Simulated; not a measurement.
# Timings for CH6SSi: PBE, CCSD(T) and more

CH6SSi has 9 atoms, and is taken here as neutral and with spin multiplicity 1. A run at the CCSD(T)/def2-TZVPP level (199 basis functions) finished in 34 s, on 2 threads of an Arm Neoverse V2.

Neighbour distances include: Si–S 2.45 Å, Si–C 1.92 Å, S–H 1.34 to 1.35 Å, Si–H 1.53 Å. Single points, run with an electronic-structure code. Each run used 2 threads of an Arm Neoverse V2.

| Method | Basis | Energy (hartree) | Correlation energy (hartree) | HOMO–LUMO gap (eV) | Wall time | Notes |
| --- | --- | --- | --- | --- | --- | --- |
| BLYP-D4 | def2-TZVPP (199 functions) | −729.36399 | – | – | 1.8 s |  |
| PBE-D4 | def2-TZVPP (199 functions) | −729.00704 | – | – | 1.8 s |  |
| B97M-V | def2-TZVPP (199 functions) | −729.20984 | – | – | 8.0 s |  |
| r²SCAN-D4 | def2-TZVPP (199 functions) | −729.30131 | – | – | 3.5 s |  |
| B3LYP-D4 | def2-TZVPP (199 functions) | −729.44131 | – | – | 2.2 s |  |
| PBE0-D4 | def2-TZVPP (199 functions) | −729.07493 | – | 4.90 | 2.4 s |  |
| ωB97M-V | def2-TZVPP (199 functions) | −729.30470 | – | – | 7.0 s |  |
| PBE-QIDH | def2-TZVPP (199 functions) | −728.88986 | – | – | 4.2 s | 11 frozen orbitals |
| MP2 | def2-QZVPP (377 functions) | −728.35325 | −0.52950 | – | 13 s | 11 frozen orbitals |
| RPA@PBE | def2-TZVPP (199 functions) | −728.65237 | −0.89122 | – | 3.4 s | 11 frozen orbitals |
| CCSD(T) | def2-TZVPP (199 functions) | −728.37107 | −0.56951 | – | 34 s | 11 frozen orbitals |

On like hardware and at like settings, PBE-QIDH/def2-TZVPP took about 2.3 times as long as PBE-D4/def2-TZVPP, RPA@PBE/def2-TZVPP about 1.9 times and CCSD(T)/def2-TZVPP about 19 times. No ratio to PBE-D4/def2-TZVPP is drawn for MP2/def2-QZVPP, since the runs differ in settings.

The CCSD(T)/def2-TZVPP run was launched with `dft run in.yaml --threads 2 --pin off --events-out ev --progress --plain --max-ram 4352MiB`.

Times are wall-clock times, each measured once on a host shared with other jobs, which makes it rough. The program was a development build of December 2026, and later builds may differ in speed. Unless noted, its times include a search for a lower state from other starts. The results hold for the settings shown, and need not be converged.
